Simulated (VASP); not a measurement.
The cost of calculations on As2Te

The system is a crystal of composition As2Te. A relaxation of cell and atoms at the r²SCAN level (6 atoms, 8×8×8 k mesh) needed 30 min in VASP, with 4 MPI ranks on a virtual AMD Turin.

Starting cell: 6 atoms, space group I4_1/amd, edges of 5.826 Å, angles of 104.8°, 104.8° and 119.4°, 24.80 Å³ per atom. Relaxations of cell and atoms, run with VASP 6.6.1. Settings: an 8×8×8 k mesh; no spin polarisation.

Method  Basis                 Relaxed volume (Å³/atom)  Gap (eV)  Wall time  Hardware
PBE     PAW (As, Te), 500 eV  24.62                     none      7.3 min    1 MPI rank, Intel Xeon
r²SCAN  PAW (As, Te), 600 eV  24.32                     none      30 min     4 MPI ranks, virtual AMD Turin

No cost ratio is given, since the runs differ in hardware and settings. The time of r²SCAN includes a first step with PBE, which took 81 s. A busy host probably lengthened the run of r²SCAN.

Each step of the r²SCAN run was launched with:
    mpirun -np 4 vasp_std > vasp.out

Times are wall-clock times, each measured once on a host shared with other jobs, which makes it rough. The results hold for the settings shown, and need not be converged.
